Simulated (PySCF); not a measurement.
How long does PBE0 take for C3H7Cl?

C3H7Cl (SMILES CCC[Cl+]) has 11 atoms, and is taken here with a charge of +1 and with spin multiplicity 2. A run at the PBE0-D3(BJ)/ma-def2-TZVP level (188 basis functions) finished in 11 s in PySCF, on 1 thread of an Arm Neoverse V2. Every run below took under a minute.

Neighbour distances: C–Cl 1.73 Å, C–C 1.49 Å, C–H 1.10 to 1.12 Å. Single points, run with PySCF 2.14.0 (with in-house routines). Settings: ma-def2-TZVP (188 functions); unrestricted; density fitting. Hardware for each run: 1 thread of an Arm Neoverse V2.

Method       Energy (hartree)  Wall time
BP86-D3(BJ)  −578.47333        15 s
PBE0-D3(BJ)  −578.11491        11 s

With matching settings and hardware, PBE0-D3(BJ) took about 0.74 times as long as BP86-D3(BJ). A ratio under one can come from fewer iterations or a quieter host.

Times are wall-clock times, each measured once on a shared host, where other jobs can slow it. The results hold for the settings shown, and need not be converged.
